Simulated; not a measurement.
# What PBEsol and r²SCAN cost for Ni3O4

The system is a crystal of composition Ni3O4. A run at the r²SCAN level (14 atoms, 6×6×4 k mesh) finished in 3.8 min, on 4 threads of an Intel Xeon at 2.5 GHz (Skylake/Cascade Lake). Every run below took under ten minutes.

Cell: 14 atoms, space group C2/m, edges of 9.738, 9.738 and 5.094 Å, angles of 92.1°, 92.1° and 17.1°, 10.16 Å³ per atom. Single points with forces, stress and populations, computed with an electronic-structure code. Settings: spin-polarised.
- PBEsol (plane waves to 420 eV with PAW; 12×12×8 mesh): 6.3 min on 4 threads of an Intel Xeon Platinum 8488C (Sapphire Rapids); no gap, pressure −12.6 GPa, largest force 0.836 eV/Å, net moment 0.00 μB
- r²SCAN (plane waves to 500 eV with PAW; 6×6×4 mesh): 3.8 min on 4 threads of an Intel Xeon at 2.5 GHz (Skylake/Cascade Lake); no gap, pressure −8.7 GPa, largest force 0.519 eV/Å, net moment 8.00 μB

No cost ratio is given, since the runs differ in hardware and settings. The forces show that the atoms are well away from equilibrium.

The r²SCAN run was launched with `dft run input.yaml --threads 4 --pin off --max-ram 10240MiB --backend cpu --events-out ev --progress --plain --runs-dir out`.

Each time is the wall time of a single run on a host shared with other jobs, which makes it rough. The program was a development build of December 2026, and later builds may differ in speed. With spin, its times can include a search for a lower state. Some runs may not have reached the lowest state. The results hold for the settings shown, and need not be converged.
